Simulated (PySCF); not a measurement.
# The cost of calculations on C6H14S

C6H14S (SMILES CSC(C)C(C)C) has 21 atoms, and is taken here as neutral and with spin multiplicity 1. An NMR calculation at the PBE0/pcSseg-1 level (196 basis functions) needed 35 s in PySCF, on 1 thread of an Intel Xeon Platinum 8375C (Ice Lake). Every run below took under a minute.

Neighbour distances: C–S 1.82 to 1.84 Å, C–C 1.52 to 1.53 Å, C–H 1.08 to 1.10 Å. NMR calculations with field gradients, computed with PySCF 2.14.0 (with in-house routines). Settings: pcSseg-1 (196 functions); density fitting. Each one ran with 1 thread of an Intel Xeon Platinum 8375C (Ice Lake).
- BLYP: 50 s; mean C shielding 147.6 ppm, mean H shielding 30.25 ppm, HOMO–LUMO gap 5.08 eV
- PBE0: 35 s; mean C shielding 159.1 ppm, mean H shielding 30.25 ppm, HOMO–LUMO gap 7.32 eV

No ratio is drawn from the two times, since the runs differ in settings.

Times are wall-clock times, each measured once on a host shared with other jobs, which makes it rough. The results hold for the settings shown, and need not be converged.
